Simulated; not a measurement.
# What BLYP and CCSD(T) cost for CH3F3HfSe

CH3F3HfSe (SMILES C[Se][Hf]([F])([F])[F]) has 9 atoms, and is taken here as neutral and with spin multiplicity 1. A run at the CCSD(T)/def2-SVP level (135 basis functions) finished in 9.5 s, on 4 threads of an Intel Xeon 6975P-C (Granite Rapids). Every run below took under ten seconds.

Neighbour distances: Hf–Se 2.56 Å, Hf–F 1.89 to 1.90 Å, C–Se 1.98 Å, C–H 1.09 Å. Single points, run with an electronic-structure code. Settings: core potential. Hardware for each run: 4 threads of an Intel Xeon 6975P-C (Granite Rapids).

| Method | Basis | Energy (hartree) | Correlation energy (hartree) | HOMO–LUMO gap (eV) | Dipole (D) | Wall time | Notes |
| --- | --- | --- | --- | --- | --- | --- | --- |
| BLYP-D4 | def2-TZVPP (270 functions) | −2789.47758 | – | 3.68 | – | 1.6 s |  |
| revPBE-D4 | def2-TZVPP (270 functions) | −2789.23707 | – | 3.78 | – | 1.6 s |  |
| B97M-V | def2-TZVPP (270 functions) | −2788.94588 | – | 4.21 | – | 7.0 s |  |
| r²SCAN-D4 | def2-TZVPP (270 functions) | −2789.35663 | – | 4.18 | 1.52 | 3.4 s | also forces |
| BHLYP-D4 | def2-TZVPP (270 functions) | −2789.24132 | – | 7.61 | – | 2.8 s |  |
| HSE06-D4 | def2-TZVPP (270 functions) | −2788.84376 | – | 4.93 | – | 3.0 s |  |
| PBE0-D4 | def2-TZVPP (270 functions) | −2788.85657 | – | 5.70 | – | 2.6 s |  |
| PBE-QIDH | def2-TZVPP (270 functions) | −2788.41543 | – | – | – | 5.5 s | 13 frozen orbitals |
| MP2 | def2-TZVPP (270 functions) | −2787.24380 | −1.51990 | – | – | 3.2 s | 13 frozen orbitals |
| RPA@PBE | def2-TZVPP (270 functions) | −2787.90362 | −2.28266 | – | – | 5.5 s | 13 frozen orbitals |
| CCSD(T) | def2-SVP (135 functions) | −2786.18552 | −1.20628 | – | – | 9.5 s | 13 frozen orbitals |

On like hardware and at like settings, PBE-QIDH/def2-TZVPP took about 3.4 times as long as BLYP-D4/def2-TZVPP, MP2/def2-TZVPP about 2.0 times and RPA@PBE/def2-TZVPP about 3.4 times. No ratio to BLYP-D4/def2-TZVPP is drawn for r²SCAN-D4/def2-TZVPP or CCSD(T)/def2-SVP, since the runs differ in settings.

The CCSD(T)/def2-SVP run was launched with `dft run in.yaml --threads 4 --pin off --events-out ev --progress --plain --max-ram 11315MiB`.

Each time is the wall time of a single run on a host shared with other jobs, which makes it rough. The times of the program are those of a development build of December 2026. Unless noted, its times include a search for a lower state from other starts. Results belong to these settings; their convergence is not shown here.
